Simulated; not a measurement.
# The cost of calculations on Ca3Mg13O16

The system is a periodic cell of composition Ca3Mg13O16. A run at the HSE06 level (128 atoms, 1×1×1 k mesh) needed 35 s, on one NVIDIA GB200 GPU and 8 threads of an Arm Neoverse V2. Every run below took under a minute.

Cell: 128 atoms, space group P1, edges of 12.266 Å, angles of 60°, 10.19 Å³ per atom. Single points with forces, populations and analysis of states, run with an electronic-structure code. Settings: a 1×1×1 k mesh; no spin polarisation. Hardware for each run: one NVIDIA GB200 GPU and 8 threads of an Arm Neoverse V2.
- r²SCAN (plane waves to 500 eV with PAW): 4.6 s; gap 5.20 eV, largest force 0.165 eV/Å
- HSE06 (plane waves to 420 eV with PAW): 35 s; gap 6.06 eV, largest force 0.134 eV/Å

No cost ratio is given, since the runs differ in settings.

The HSE06 run was launched with `dft run in.yaml --threads 8 --pin off --max-ram 118750MiB --runs-dir r --events-out ev --progress --plain --backend cuda --devices 0, --max-vram 170GiB`.

Each time is the wall time of a single run on a host shared with other jobs, which makes it rough. Other jobs may have used the GPU too. The times of the program are those of a development build of December 2026. Gaps are read on the k mesh, which can miss the band edges. Results belong to these settings; their convergence is not shown here.
